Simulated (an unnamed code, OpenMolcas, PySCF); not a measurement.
# Timings for B3N3H6: PBE, CCSD(T) and more

B3N3H6 (SMILES B1NBNBN1) has 12 atoms, and is taken here as neutral and with spin multiplicity 1. A run at the CCSD(T)/def2-SVP level (114 basis functions) took 57 s in the unnamed code, on 1 thread of an Intel Xeon Platinum 8175M (Skylake).

Neighbour distances: B–N 1.42 Å, N–H 1.01 Å, B–H 1.20 Å. Single points, computed with the unnamed code. Settings: def2-SVP (114 functions). Each run used 1 thread of an Intel Xeon Platinum 8175M (Skylake).

| Method | Energy (hartree) | Correlation energy (hartree) | HOMO–LUMO gap (eV) | Wall time | Notes |
| --- | --- | --- | --- | --- | --- |
| BLYP | −242.38344 | – | 6.33 | 15 s |  |
| PBE | −242.15798 | – | 6.35 | 13 s |  |
| r²SCAN | −242.34309 | – | 7.00 | 17 s |  |
| HF | −240.98205 | – | 15.46 | 7.2 s |  |
| B3LYP | −242.50408 | – | 8.15 | 14 s |  |
| HSE06 | −242.18136 | – | 7.84 | 15 s |  |
| PBE0 | −242.19507 | – | 8.63 | 14 s |  |
| PBE-QIDH | −242.10077 | – | – | 19 s | 6 frozen orbitals |
| MP2 | −241.71750 | −0.73545 | – | 8.7 s | 6 frozen orbitals |
| RPA@PBE | −242.12634 | −1.19248 | – | 25 s | 6 frozen orbitals |
| CCSD(T) | −241.79098 | −0.80893 | – | 57 s | 6 frozen orbitals |

On like hardware and at like settings, PBE0 took about 1.1 times as long as PBE, PBE-QIDH about 1.5 times and MP2 about 0.69 times. A ratio under one can come from fewer iterations or a quieter host. No ratio to PBE is drawn for r²SCAN, RPA@PBE or CCSD(T), because of different settings or possibly different loads on the hosts. MP2 gives 91 % of the correlation energy of CCSD(T).

Another geometry was used too. Neighbour distances: B–N 1.42 Å, N–H 1.01 Å, B–H 1.18 Å. Single points, computed with PySCF 2.14.0. Settings: 6-31G* (96 functions).

| Method | Energy (hartree) | Correlation energy (hartree) | HOMO–LUMO gap (eV) | Notes |
| --- | --- | --- | --- | --- |
| PBE | −242.31418 | – | 6.44 |  |
| r²SCAN | −242.50232 | – | 7.08 |  |
| B3LYP | −242.66428 | – | 8.29 |  |
| B2PLYP | −242.38426 | – | – | 6 frozen orbitals |
| CCSD(T) | −241.91196 | −0.76434 | – | 6 frozen orbitals |

Neighbour distances: B–N 1.42 Å, N–H 1.01 Å, B–H 1.20 Å. Single points, run with OpenMolcas 26.06. Settings: def2-SVP (114 functions). Hardware for each run: 1 thread of an Intel Xeon Platinum 8259CL (Cascade Lake).

| Method | Energy (hartree) | Correlation energy (hartree) | HOMO–LUMO gap (eV) | Notes |
| --- | --- | --- | --- | --- |
| PBE | −242.15798 | – | 6.35 | also forces |
| r²SCAN | −242.34309 | – | 7.00 | also forces |
| HF | −240.98205 | – | 15.46 | also forces |
| MP2 | −241.71750 | −0.73545 | – | 6 frozen orbitals |

The CCSD(T)/def2-SVP run was launched with `dft run input.yaml --threads 1 --pin off --max-ram 3480MiB --events-out events.jsonl --progress --plain --runs-dir runs`.

Each time is the wall time of a single run on a shared host, where other jobs can slow it. The unnamed code was a development build of December 2026, and later builds may differ in speed. Unless noted, its times include a search for a lower state from other starts. The results hold for the settings shown, and need not be converged.
